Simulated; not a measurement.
# Timings for C4H7NSSi: r²SCAN, CCSD(T) and more

C4H7NSSi (SMILES NC1=CC=C[SiH]1S) has 14 atoms, and is taken here as neutral and with spin multiplicity 1. A run at the CCSD(T)/def2-SVP level (141 basis functions) took 80 s, on 2 threads of an Intel Xeon at 2.5 GHz (Skylake/Cascade Lake). Every run below took under five minutes.

Neighbour distances include: Si–S 2.17 Å, Si–C 1.86 to 1.91 Å, C–N 1.37 Å, C–C 1.36 to 1.47 Å. Single points, run with an electronic-structure code. Hardware for each run: 2 threads of an Intel Xeon at 2.5 GHz (Skylake/Cascade Lake).
- MP2 (def2-TZVPP, 337 functions; 15 frozen orbitals): 63 s; energy −897.69856 hartree, correlation energy −1.13500 hartree
- CCSD(T) (def2-SVP, 141 functions; 15 frozen orbitals): 80 s; energy −897.10001 hartree, correlation energy −1.01275 hartree

No ratio is drawn from the two times, since the runs differ in settings.

Another geometry was used too. Neighbour distances include: Si–S 2.16 Å, Si–C 1.87 to 1.91 Å, C–N 1.37 Å, C–C 1.35 to 1.44 Å. Single point, computed with an electronic-structure code. Settings: def2-SVP (141 functions); no search from other starts. r²SCAN-D4 took 11 s on 2 threads of an Intel Xeon at 2.5 GHz (Skylake/Cascade Lake). Result: energy −898.53202 hartree, HOMO–LUMO gap 2.67 eV.

The CCSD(T)/def2-SVP run was launched with `dft run input.yaml --threads 2 --pin off --max-ram 5220MiB --events-out events.jsonl --progress --plain --runs-dir runs`.

Times are wall-clock times, each measured once on a shared host, where other jobs can slow it. The times of the program are those of a development build of December 2026. Unless noted, its times include a search for a lower state from other starts. Results belong to these settings; their convergence is not shown here.
